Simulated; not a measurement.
# What PBE and PBE0 cost for CH4GeI

CH4GeI (SMILES [CH3][GeH][I]) has 7 atoms, and is taken here as neutral and with spin multiplicity 2. A geometry optimisation at the PBE0-D4/def2-TZVP level (153 basis functions) took 3.0 min, on 1 thread of an Arm Neoverse N1. Every run below took under five minutes.

Neighbour distances at the start: Ge–I 2.56 Å, Ge–C 1.98 Å, Ge–H 1.57 Å, C–H 1.11 Å. Geometry optimisations, run with an electronic-structure code. Settings: unrestricted; core potential. Hardware for each run: 1 thread of an Arm Neoverse N1.
- PBE-D4 (def2-SVP, 92 functions): 40 s; energy −2414.54863 hartree, dipole 2.09 D
- PBE0-D4 (def2-SVP, 92 functions): 1.7 min; energy −2414.63951 hartree, dipole 2.24 D
- PBE0-D4 (def2-TZVP, 153 functions): 3.0 min; energy −2414.95474 hartree, dipole 2.13 D

No ratio to PBE-D4/def2-SVP is drawn for PBE0-D4/def2-SVP or PBE0-D4/def2-TZVP, because of different settings or possibly different numbers of steps.

The PBE0-D4/def2-TZVP run was launched with `dft run input.yaml --threads 1 --pin off --max-ram 2560MiB --backend cpu --events-out ev --progress --plain --runs-dir out`.

Times are wall-clock times, each measured once on a shared host, where other jobs can slow it. The times of the program are those of a development build of December 2026. Unless noted, its times include a search for a lower state from other starts. Results belong to these settings; their convergence is not shown here.
